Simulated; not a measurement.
# Timings for AsTe4: PBE, MP2 and more

AsTe4 has 5 atoms, and is taken here with a charge of +1 and with spin multiplicity 5, which need not be its ground state. A run at the MP2/def2-TZVP level (248 basis functions) took 24 s, on 4 threads of an Arm Neoverse V2, building on an earlier run. Every run below took under a minute.

Neighbour distances: Te–Te 2.71 to 3.45 Å, As–Te 2.60 to 2.77 Å. Single points, run with an electronic-structure code. Settings: unrestricted; no search from other starts. Each run used 4 threads of an Arm Neoverse V2.

| Method | Basis | Energy (hartree) | Correlation energy (hartree) | Wall time | Notes |
| --- | --- | --- | --- | --- | --- |
| PBE-D4 | def2-TZVP (248 functions) | −3307.48150 | – | 7.5 s | core potential; started from an earlier run |
| r²SCAN-D4 | def2-TZVP (248 functions) | −3308.22388 | – | 18 s | core potential; started from an earlier run |
| HF | STO-3G (126 functions) | −28397.74753 | – | 7.5 s |  |
| BHLYP-D4 | def2-TZVP (248 functions) | −3307.56859 | – | 18 s | core potential; started from an earlier run |
| HSE06-D4 | def2-TZVP (248 functions) | −3307.58901 | – | 15 s | core potential; started from an earlier run |
| PBE0-D4 | def2-TZVP (248 functions) | −3307.59133 | – | 16 s | core potential; started from an earlier run |
| MP2 | def2-TZVP (248 functions) | −3304.08924 | −2.04560 | 24 s | 25 frozen orbitals; core potential; started from an earlier run |

No ratio to PBE-D4/def2-TZVP is drawn for the higher levels, because of a start from an earlier run.

The MP2/def2-TZVP run was launched with `dft run in.yaml --threads 4 --pin off --events-out ev --progress --plain --max-ram 4787MiB`.

Times are wall-clock times, each measured once on a shared host, where other jobs can slow it. The times of the program are those of a development build of December 2026. The results hold for the settings shown, and need not be converged.
